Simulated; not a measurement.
# B4Bi2 at 5 levels of theory: results, times and hardware

B4Bi2 has 6 atoms, and is taken here with a charge of −1 and with spin multiplicity 2. A geometry optimisation at the B3LYP-D4/def2-TZVPPD level (260 basis functions) finished in 1.9 min, on 4 threads of an Arm Neoverse V2. Every run below took under five minutes.

Neighbour distances at the start: B–Bi 2.32 to 2.38 Å, B–B 1.56 to 1.92 Å. Geometry optimisations, run with an electronic-structure code. Settings: unrestricted; core potential.

| Method | Basis | Energy (hartree) | Wall time | Hardware |
| --- | --- | --- | --- | --- |
| PBE-D4 | def2-SVPD (144 functions) | −528.45905 | 86 s | 4 threads, Intel Xeon at 2.5 GHz (Skylake/Cascade Lake) |
| r²SCAN-D4 | def2-TZVPPD (260 functions) | −528.79406 | 3.0 min | 4 threads, Arm Neoverse V2 |
| HF | def2-SVPD (144 functions) | −525.61377 | 3.0 min | 4 threads, Intel Xeon at 2.5 GHz (Skylake/Cascade Lake) |
| B3LYP-D4 | def2-TZVPPD (260 functions) | −528.79386 | 1.9 min | 4 threads, Arm Neoverse V2 |
| PBE0-D4 | def2-TZVPPD (260 functions) | −528.52574 | 2.2 min | 4 threads, Arm Neoverse V2 |

No ratio to PBE-D4/def2-SVPD is drawn for r²SCAN-D4/def2-TZVPPD, B3LYP-D4/def2-TZVPPD or PBE0-D4/def2-TZVPPD, since the runs differ in hardware and settings. ⟨S²⟩ of the unrestricted determinant reaches 1.56, against 0.75 for a pure spin state.

The B3LYP-D4/def2-TZVPPD run was launched with `dft run input.yaml --threads 4 --pin off --max-ram 10240MiB --backend cpu --events-out ev --progress --plain --runs-dir out`.

Times are wall-clock times, each measured once on a shared host, where other jobs can slow it. The program was a development build of December 2026, and later builds may differ in speed. Unless noted, its times include a search for a lower state from other starts. The results hold for the settings shown, and need not be converged.
